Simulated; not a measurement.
# SiP2NH7: results and run times by method

SiP2NH7 (SMILES [SiH3]NPP) has 11 atoms, and is taken here as neutral and with spin multiplicity 1. A run at the r²SCAN-D4/def2-SVP level (103 basis functions) needed 2.1 s, on 2 threads of an Arm Neoverse V1. Every run below took under ten seconds.

Neighbour distances include: P–P 2.16 Å, P–N 1.70 Å, Si–N 1.74 Å, P–H 1.39 to 1.42 Å. Single points, run with an electronic-structure code. Each one ran with 2 threads of an Arm Neoverse V1.
- r²SCAN-D4 (def2-SVP, 103 functions; no search from other starts): 2.1 s; energy −1030.70334 hartree
- HF (STO-3G, 39 functions): 0.18 s; energy −1017.25658 hartree

No cost ratio is given, since the runs differ in settings.

The r²SCAN-D4/def2-SVP run was launched with `dft run input.yaml --threads 2 --pin off --max-ram 4350MiB --events-out events.jsonl --progress --plain --runs-dir runs`.

Times are wall-clock times, each measured once on a host shared with other jobs, which makes it rough. The program was a development build of December 2026, and later builds may differ in speed. Unless noted, its times include a search for a lower state from other starts. The results hold for the settings shown, and need not be converged.
